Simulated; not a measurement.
# What r²SCAN and CCSD(T) cost for C6H10Si

C6H10Si (SMILES [SiH3]C1=CCCC=C1) has 17 atoms, and is taken here as neutral and with spin multiplicity 1. A run at the CCSD(T)/def2-SVP level (152 basis functions) finished in 82 s, on 2 threads of an Arm Neoverse V1. Every run below took under five minutes.

Neighbour distances: Si–C 1.87 Å, C–C 1.35 to 1.53 Å, Si–H 1.49 to 1.50 Å, C–H 1.10 to 1.11 Å. Single points, computed with an electronic-structure code. Each run used 2 threads of an Arm Neoverse V1.
- MP2 (def2-TZVPP, 368 functions; 11 frozen orbitals): 29 s; energy −523.12246 hartree, correlation energy −1.10100 hartree
- CCSD(T) (def2-SVP, 152 functions; 11 frozen orbitals): 82 s; energy −522.68701 hartree, correlation energy −1.01814 hartree

No cost ratio is given, since the runs differ in settings.

Another geometry was used too. Neighbour distances: Si–C 1.88 Å, C–C 1.33 to 1.53 Å, Si–H 1.46 to 1.47 Å, C–H 1.08 to 1.10 Å. Single point, run with an electronic-structure code. Settings: def2-SVP (152 functions); no search from other starts. r²SCAN-D4 took 5.7 s on 2 threads of an Arm Neoverse V1. Result: energy −523.67721 hartree, HOMO–LUMO gap 3.82 eV.

The CCSD(T)/def2-SVP run was launched with `dft run input.yaml --threads 2 --pin off --max-ram 5220MiB --events-out events.jsonl --progress --plain --runs-dir runs`.

Each time is the wall time of a single run on a host shared with other jobs, which makes it rough. The program was a development build of December 2026, and later builds may differ in speed. Unless noted, its times include a search for a lower state from other starts. Results belong to these settings; their convergence is not shown here.
